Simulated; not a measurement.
# Timings for Al2NH5O: HF and r²SCAN

Al2NH5O has 9 atoms, and is taken here as neutral and with spin multiplicity 1. A run at the r²SCAN-D4/def2-SVP level (89 basis functions) needed 2.8 s, on 1 thread of an Arm Neoverse V1. Every run below took under ten seconds.

Neighbour distances include: Al–Al 2.82 Å, Al–O 1.64 Å, Al–N 1.80 to 1.81 Å, Al–H 1.54 to 1.55 Å. Single points, computed with an electronic-structure code. Each run used 1 thread of an Arm Neoverse V1.

| Method | Basis | Energy (hartree) | Wall time | Notes |
| --- | --- | --- | --- | --- |
| r²SCAN-D4 | def2-SVP (89 functions) | −617.54817 | 2.8 s | no search from other starts |
| HF | STO-3G (33 functions) | −608.55321 | 0.18 s |  |

No cost ratio is given, since the runs differ in settings.

The r²SCAN-D4/def2-SVP run was launched with `dft run input.yaml --threads 1 --pin off --max-ram 2610MiB --events-out events.jsonl --progress --plain --runs-dir runs`.

Times are wall-clock times, each measured once on a shared host, where other jobs can slow it. The times of the program are those of a development build of December 2026. Unless noted, its times include a search for a lower state from other starts. The results hold for the settings shown, and need not be converged.
